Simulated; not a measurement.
# How long does r²SCAN take for LiPdIn2?

The system is a crystal of composition LiPdIn2. A relaxation of cell and atoms at the r²SCAN level (4 atoms, 12×12×12 k mesh) finished in 2.1 min, on 1 thread of an Arm Neoverse V1.

Starting cell: 4 atoms, space group Fm-3m, edges of 4.709 Å, angles of 60°, 18.46 Å³ per atom. Relaxations of cell and atoms, computed with an electronic-structure code. Settings: a 12×12×12 k mesh; no spin polarisation.

| Method | Basis | Relaxed volume (Å³/atom) | Gap (eV) | Wall time | Hardware |
| --- | --- | --- | --- | --- | --- |
| PBE | PAW, 420 eV | 18.29 | none | 32 s | 1 thread, Arm Neoverse V2 |
| r²SCAN | PAW, 500 eV | 17.60 | none | 2.1 min | 1 thread, Arm Neoverse V1 |

No ratio is drawn from the two times, since the runs differ in hardware and settings.

The r²SCAN run was launched with `dft run input.yaml --threads 1 --pin off --max-ram 2560MiB --backend cpu --events-out ev --progress --plain --runs-dir out`.

Times are wall-clock times, each measured once on a shared host, where other jobs can slow it. The times of the program are those of a development build of December 2026. The results hold for the settings shown, and need not be converged.
